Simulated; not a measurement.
# The cost of calculations on InH4O2Cl

InH4O2Cl has 8 atoms, and is taken here as neutral and with spin multiplicity 1. A geometry optimisation at the PBE0/def2-SVP level (92 basis functions) took 35 s, on 2 threads of an Arm Neoverse V1. Every run below took under a minute.

Neighbour distances at the start: In–Cl 2.37 Å, In–O 1.98 Å, In–H 1.75 Å, O–H 0.96 to 0.99 Å. No bond of normal length joins InH2OCl and H2O, which come within 1.87 Å. Geometry optimisation, run with an electronic-structure code. Settings: def2-SVP (92 functions); core potential. PBE0 took 35 s on 2 threads of an Arm Neoverse V1. Result: energy −802.67824 hartree, dipole 3.65 D.

Neighbour distances at the start: In–Cl 2.38 Å, In–O 2.01 Å, In–H 1.76 Å, O–H 0.98 to 0.99 Å. No bond of normal length joins InH2OCl and H2O, which come within 1.87 Å. Geometry optimisation, run with an electronic-structure code. Settings: def2-SVP (92 functions); core potential. PBE took 27 s on 2 threads of an Arm Neoverse V1. Result: energy −802.63827 hartree, dipole 3.15 D.

The PBE0 run was launched with `dft run input.yaml --threads 2 --pin off --max-ram 3072MiB --backend cpu --events-out ev --progress --plain --runs-dir out`.

Times are wall-clock times, each measured once on a shared host, where other jobs can slow it. The program was a development build of December 2026, and later builds may differ in speed. Unless noted, its times include a search for a lower state from other starts. Results belong to these settings; their convergence is not shown here.
